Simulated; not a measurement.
# The cost of calculations on BSiH4SOF

BSiH4SOF (SMILES OB(F)S[SiH3]) has 9 atoms, and is taken here as neutral and with spin multiplicity 1. A run at the CCSD(T)/def2-TZVPP level (233 basis functions) needed 73 s, on 4 threads of an Arm Neoverse V2. Every run below took under five minutes.

Neighbour distances include: Si–S 2.15 Å, B–S 1.81 Å, B–F 1.33 Å, B–O 1.35 Å. Single points, computed with an electronic-structure code. Each run used 4 threads of an Arm Neoverse V2.

| Method | Basis | Energy (hartree) | Correlation energy (hartree) | HOMO–LUMO gap (eV) | Dipole (D) | Wall time | Notes |
| --- | --- | --- | --- | --- | --- | --- | --- |
| PBE-D4 | def2-TZVPP (233 functions) | −889.74946 | – | 5.83 | 1.85 | 1.8 s | also forces |
| r²SCAN-D4 | def2-TZVPP (233 functions) | −890.13990 | – | 6.56 | 1.90 | 3.4 s | also forces |
| B3LYP-D4 | def2-TZVPP (233 functions) | −890.34171 | – | 7.40 | 1.86 | 3.0 s | also forces |
| PBE0-D4 | def2-TZVPP (233 functions) | −889.81801 | – | 7.90 | – | 2.0 s |  |
| ωB97X-V | def2-TZVPP (233 functions) | −890.11361 | – | 12.17 | – | 5.5 s |  |
| B2PLYP | def2-TZVPP (233 functions) | −889.91210 | – | – | – | 3.4 s | 13 frozen orbitals |
| MP2 | def2-QZVPP (431 functions) | −889.05309 | −0.95690 | – | – | 12 s | 13 frozen orbitals |
| CCSD(T) | def2-TZVPP (233 functions) | −889.02164 | −0.95466 | – | – | 73 s | 13 frozen orbitals |

On like hardware and at like settings, r²SCAN-D4/def2-TZVPP took about 1.9 times as long as PBE-D4/def2-TZVPP, and B3LYP-D4/def2-TZVPP about 1.7 times. No ratio to PBE-D4/def2-TZVPP is drawn for the other higher levels, since the runs differ in settings.

The CCSD(T)/def2-TZVPP run was launched with `dft run in.yaml --threads 4 --pin off --events-out ev --progress --plain --max-ram 10444MiB`.

Times are wall-clock times, each measured once on a shared host, where other jobs can slow it. The times of the program are those of a development build of December 2026. Unless noted, its times include a search for a lower state from other starts. Results belong to these settings; their convergence is not shown here.
